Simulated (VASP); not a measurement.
# What PBEsol and r²SCAN cost for Ru2Cd

The system is a crystal of composition Ru2Cd. A relaxation of cell and atoms at the r²SCAN level (6 atoms, 4×4×4 k mesh) took 17 min in VASP, with 1 MPI rank on an Intel Xeon Platinum 8488C (Sapphire Rapids).

Starting cell: 6 atoms, space group Fd-3m, edges of 5.218 Å, angles of 60°, 16.74 Å³ per atom. Relaxation of cell and atoms, computed with VASP 6.6.1. Settings: plane waves to 660 eV with PAW (Cd_sv_GW, Ru_sv); a 4×4×4 k mesh; no spin polarisation. r²SCAN took 17 min with 1 MPI rank on an Intel Xeon Platinum 8488C (Sapphire Rapids). Result: relaxed volume 16.11 Å³/atom, no gap.

The time of r²SCAN includes a first relaxation with PBE, which took 3.4 min.

Another cell: 6 atoms, space group Fd-3m, edges of 5.124 Å, angles of 60°, 15.86 Å³ per atom. Single point, run with VASP 6.6.1. Settings: plane waves to 520 eV with PAW (Cd, Ru_pv); a 7×7×7 k mesh; no spin polarisation. PBEsol took 47 s with 1 MPI rank on an AMD EPYC 9R45 (Zen 5). Result: no gap, pressure 0.5 GPa.

Each step of the r²SCAN run was launched with `mpirun -np 1 vasp_std > vasp.out`.

Each time is the wall time of a single run on a shared host, where other jobs can slow it. The results hold for the settings shown, and need not be converged.
